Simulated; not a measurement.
# How long does r²SCAN take for CBO3?

CBO3 (SMILES [B][O].[O][C][O]) has 5 atoms, and is taken here as neutral and with spin multiplicity 2. A run at the r²SCAN-D4/def2-SVP level (70 basis functions) finished in 1.9 s, on 1 thread of an Arm Neoverse V2.

Neighbour distances: C–O 1.14 Å, B–O 1.19 Å. No bond of normal length joins CO2 and BO, which come within 2.68 Å. Single points, run with an electronic-structure code. Settings: unrestricted. Hardware for each run: 1 thread of an Arm Neoverse V2.
- r²SCAN-D4 (def2-SVP, 70 functions; no search from other starts): 1.9 s; energy −288.25181 hartree
- HF (STO-3G, 25 functions): 0.14 s; energy −283.23573 hartree

No ratio is drawn from the two times, since the runs differ in settings. ⟨S²⟩ of the unrestricted determinant reaches 0.91, against 0.75 for a pure spin state.

The r²SCAN-D4/def2-SVP run was launched with `dft run input.yaml --threads 1 --pin off --max-ram 2610MiB --events-out events.jsonl --progress --plain --runs-dir runs`.

Each time is the wall time of a single run on a host shared with other jobs, which makes it rough. The program was a development build of December 2026, and later builds may differ in speed. Unless noted, its times include a search for a lower state from other starts. The results hold for the settings shown, and need not be converged.
